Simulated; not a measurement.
# Timings for C8H14F4O2S: PBE, RPA@PBE and more

C8H14F4O2S (SMILES CCC(CC(F)(F)C(C)(F)F)S(C)(=O)=O) has 29 atoms, and is taken here as neutral and with spin multiplicity 1. A run at the RPA@PBE/def2-SVP level (284 basis functions) finished in 24 s, on 4 threads of an Arm Neoverse V2, building on an earlier run.

Neighbour distances include: S–O 1.47 Å, C–S 1.79 to 1.86 Å, C–F 1.37 Å, C–C 1.50 to 1.54 Å. Single points, computed with an electronic-structure code. Settings: no search from other starts. Each one ran with 4 threads of an Arm Neoverse V2.

| Method | Basis | Energy (hartree) | Correlation energy (hartree) | HOMO–LUMO gap (eV) | Dipole (D) | Wall time | Notes |
| --- | --- | --- | --- | --- | --- | --- | --- |
| PBE-D4 | def2-SVP (284 functions) | −1259.39780 | – | 6.97 | 4.51 | 9.0 s | started from an earlier run; also forces |
| r²SCAN-D4 | def2-SVP (284 functions) | −1260.04198 | – | 7.62 | 4.74 | 18 s | started from an earlier run; also forces |
| HF | 6-31G (167 functions) | −1255.50546 | – | 16.59 | – | 3.6 s |  |
| B3LYP-D4 | 6-31G (167 functions) | −1260.88224 | – | 8.47 | – | 7.5 s |  |
| PBE0-D4 | def2-SVP (284 functions) | −1259.46658 | – | 9.43 | – | 17 s | started from an earlier run |
| MP2 | def2-SVP (284 functions) | −1257.61541 | −2.37769 | – | – | 17 s | 19 frozen orbitals; started from an earlier run |
| RPA@PBE | def2-SVP (284 functions) | −1258.76419 | −3.67340 | – | – | 24 s | 19 frozen orbitals; started from an earlier run |

At the same numerical settings on the same kind of machine, B3LYP-D4/6-31G took about 2.1 times as long as HF/6-31G. No ratio to HF/6-31G is drawn for PBE0-D4/def2-SVP, MP2/def2-SVP or RPA@PBE/def2-SVP, since the runs differ in settings.

The RPA@PBE/def2-SVP run was launched with `dft run in.yaml --threads 4 --pin off --events-out ev --progress --plain --max-ram 6963MiB`.

Each time is the wall time of a single run on a shared host, where other jobs can slow it. The program was a development build of December 2026, and later builds may differ in speed. The results hold for the settings shown, and need not be converged.
